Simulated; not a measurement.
# ZnIn32P32: results and run times by method

The system is a supercell of composition ZnIn32P32 with a charge of +2 per cell. A run at the HSE06 level (65 atoms, 1×1×1 shifted k mesh) took 45 s, on one NVIDIA GB300 GPU and 8 threads of an Arm Neoverse V2. Every run below took under a minute.

Cell: 65 atoms, edges of 11.756 Å, angles of 90°, 25.00 Å³ per atom. Single point with forces, populations and analysis of states, computed with an electronic-structure code. Settings: plane waves to 420 eV with PAW; a 1×1×1 shifted k mesh; no spin polarisation; symmetry off. HSE06 took 45 s on one NVIDIA GB300 GPU and 8 threads of an Arm Neoverse V2. Result: gap 1.94 eV, largest force 0.081 eV/Å.

Starting cell: 65 atoms, edges of 11.756 Å, angles of 90°, 25.00 Å³ per atom. Its atoms' positions may differ from those above. Relaxation of the atoms, computed with an electronic-structure code. Further output: populations. Settings: plane waves to 420 eV with PAW; a 1×1×1 shifted k mesh; no spin polarisation; symmetry off. PBEsol took 35 s on one NVIDIA GB300 GPU and 8 threads of an Arm Neoverse V2. Result: gap 1.13 eV.

The HSE06 run was launched with `dft run in.yaml --threads 8 --pin off --max-ram 118750MiB --runs-dir r --events-out ev --progress --plain --backend cuda --devices 0,`.

Each time is the wall time of a single run on a host shared with other jobs, which makes it rough. Other jobs may have used the GPU too. The times of the program are those of a development build of December 2026. Gaps lie between the cell's highest filled and lowest empty level on the k mesh. Results belong to these settings; their convergence is not shown here.
